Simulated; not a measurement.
How long does CCSD(T) take for TiSi2H8O10?

TiSi2H8O10 has 21 atoms, and is taken here as neutral and with spin multiplicity 1. A run at the CCSD(T)/def2-TZVPP level (570 basis functions) finished in 1.8 min, on one NVIDIA H100 GPU and 11 threads of an AMD EPYC 7R13 (Zen 3).

Neighbour distances: Ti–Si 3.20 to 3.25 Å, Ti–O 1.78 to 1.83 Å, Si–O 1.61 to 1.65 Å, O–H 0.96 to 0.97 Å. Single points, computed with an electronic-structure code. Each one ran with one NVIDIA H100 GPU and 11 threads of an AMD EPYC 7R13 (Zen 3).

Method     Basis                        Energy (hartree)  Correlation energy (hartree)  HOMO–LUMO gap (eV)  Dipole (D)  Wall time  Notes
BLYP-D4    def2-TZVPP (570 functions)   −2186.56032       –                             4.60                –           3.2 s
revPBE-D4  def2-TZVPP (570 functions)   −2186.15685       –                             4.62                –           4.6 s
B97M-V     def2-TZVPP (570 functions)   −2186.00318       –                             5.20                –           4.4 s
r²SCAN-D4  def2-TZVPP (570 functions)   −2186.17736       –                             5.11                1.74        4.3 s      also forces
HSE06-D4   def2-TZVPP (570 functions)   −2185.30235       –                             6.55                –           4.2 s
PBE0-D4    def2-TZVPP (570 functions)   −2185.35717       –                             7.35                –           3.8 s
ωB97X-V    def2-TZVPP (570 functions)   −2186.10803       –                             12.12               –           4.9 s
B2PLYP     def2-TZVPP (570 functions)   −2185.72874       –                             –                   –           4.9 s      25 frozen orbitals
MP2        def2-QZVPP (1043 functions)  −2184.01163       −3.29603                      –                   –           7.0 s      25 frozen orbitals
RPA@PBE    def2-TZVPP (570 functions)   −2185.03035       −4.61119                      –                   –           10 s       25 frozen orbitals
CCSD(T)    def2-TZVPP (570 functions)   −2183.82367       −3.17922                      –                   –           1.8 min    25 frozen orbitals

No ratio to BLYP-D4/def2-TZVPP is drawn for the higher levels, because of different settings or a GPU on a shared host.

The CCSD(T)/def2-TZVPP run was launched with:
    dft run in.yaml --threads 11 --pin off --events-out ev --progress --plain --max-ram 174080MiB --backend cuda --devices 0, --max-vram 75GiB

Times are wall-clock times, each measured once on a shared host, where other jobs can slow it. The program was a development build of December 2026, and later builds may differ in speed. Unless noted, its times include a search for a lower state from other starts. Results belong to these settings; their convergence is not shown here.
